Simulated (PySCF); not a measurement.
C5H7N2 at 4 levels of theory: results, times and hardware

C5H7N2 (SMILES [NH2+]=C1CC=CC=N1) has 14 atoms, and is taken here with a charge of +1 and with spin multiplicity 1. A run at the HSE06/def2-TZVP level (259 basis functions) took 32 s in PySCF, on 1 thread of an Arm Neoverse V2. Every run below took under a minute.

Neighbour distances: C–N 1.31 to 1.35 Å, C–C 1.35 to 1.49 Å, N–H 1.01 to 1.02 Å, C–H 1.09 to 1.11 Å. Single points, computed with PySCF 2.14.0 (with in-house routines). Settings: def2-TZVP (259 functions); density fitting. Each one ran with 1 thread of an Arm Neoverse V2.

Method         Energy (hartree)  HOMO–LUMO gap (eV)  Wall time
LDA            −301.43308        2.63                25 s
r²SCAN-D3(BJ)  −303.92749        3.17                42 s
HSE06          −303.76570        4.11                32 s
PBE0-D3(BJ)    −303.75025        4.88                14 s

No ratio to LDA is drawn for r²SCAN-D3(BJ), HSE06 or PBE0-D3(BJ), because of different settings or possibly different loads on the hosts.

Each time is the wall time of a single run on a host shared with other jobs, which makes it rough. Results belong to these settings; their convergence is not shown here.
